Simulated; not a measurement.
# How long does r²SCAN take for CH5B2?

CH5B2 (SMILES [BH][CH+][BH3-]) has 8 atoms, and is taken here as neutral and with spin multiplicity 2. A run at the r²SCAN-D4/def2-SVP level (67 basis functions) finished in 2.4 s, on 2 threads of an AMD EPYC (Zen 3). Every run below took under ten seconds.

Neighbour distances: B–C 1.39 to 1.63 Å, C–H 1.07 Å, B–H 1.15 to 1.20 Å. Single points, computed with an electronic-structure code. Settings: unrestricted. Hardware for each run: 2 threads of an AMD EPYC (Zen 3).

| Method | Basis | Energy (hartree) | Wall time | Notes |
| --- | --- | --- | --- | --- |
| r²SCAN-D4 | def2-SVP (67 functions) | −90.54643 | 2.4 s | no search from other starts |
| HF | STO-3G (20 functions) | −88.88802 | 0.23 s |  |

No cost ratio is given, since the runs differ in settings.

The r²SCAN-D4/def2-SVP run was launched with `dft run input.yaml --threads 2 --pin off --max-ram 4350MiB --events-out events.jsonl --progress --plain --runs-dir runs`.

Each time is the wall time of a single run on a shared host, where other jobs can slow it. The program was a development build of December 2026, and later builds may differ in speed. Unless noted, its times include a search for a lower state from other starts. The results hold for the settings shown, and need not be converged.
